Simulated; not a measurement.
# Timings for ZnSnSiH2F: HF and r²SCAN

ZnSnSiH2F (SMILES [F][SnH]=[SiH][Zn]) has 6 atoms, and is taken here as neutral and with spin multiplicity 2. A run at the r²SCAN-D4/def2-SVP level (99 basis functions) needed 2.6 s, on 2 threads of an Intel Xeon 6975P-C (Granite Rapids). Every run below took under a minute.

Neighbour distances include: Sn–Si 2.68 Å, Sn–F 2.26 Å, Zn–Si 2.42 Å, Sn–H 1.91 Å. Single points, run with an electronic-structure code. Settings: unrestricted. Each run used 2 threads of an Intel Xeon 6975P-C (Granite Rapids).
- r²SCAN-D4 (def2-SVP, 99 functions; no search from other starts; core potential): 2.6 s; energy −2383.76716 hartree
- HF (STO-3G, 61 functions): 41 s; energy −8105.47813 hartree

No cost ratio is given, since the runs differ in settings. ⟨S²⟩ of the unrestricted determinant reaches 2.16, against 0.75 for a pure spin state.

The r²SCAN-D4/def2-SVP run was launched with `dft run input.yaml --threads 2 --pin off --max-ram 4350MiB --events-out events.jsonl --progress --plain --runs-dir runs`.

Each time is the wall time of a single run on a shared host, where other jobs can slow it. The times of the program are those of a development build of December 2026. Unless noted, its times include a search for a lower state from other starts. Results belong to these settings; their convergence is not shown here.
